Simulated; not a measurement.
# MgB3H3O at 2 levels of theory: results, times and hardware

MgB3H3O has 8 atoms, and is taken here as neutral and with spin multiplicity 1. A run at the r²SCAN-D4/def2-SVP level (89 basis functions) finished in 2.8 s, on 1 thread of an Arm Neoverse V1. Every run below took under ten seconds.

Neighbour distances include: Mg–O 2.06 Å, Mg–B 2.06 Å, B–O 1.38 Å, B–B 1.57 to 1.59 Å. Single points, run with an electronic-structure code. Hardware for each run: 1 thread of an Arm Neoverse V1.

| Method | Basis | Energy (hartree) | Wall time | Notes |
| --- | --- | --- | --- | --- |
| r²SCAN-D4 | def2-SVP (89 functions) | −351.27083 | 2.8 s | no search from other starts |
| HF | STO-3G (32 functions) | −345.74652 | 0.18 s |  |

No cost ratio is given, since the runs differ in settings.

The r²SCAN-D4/def2-SVP run was launched with `dft run input.yaml --threads 1 --pin off --max-ram 2610MiB --events-out events.jsonl --progress --plain --runs-dir runs`.

Times are wall-clock times, each measured once on a shared host, where other jobs can slow it. The times of the program are those of a development build of December 2026. Unless noted, its times include a search for a lower state from other starts. Results belong to these settings; their convergence is not shown here.
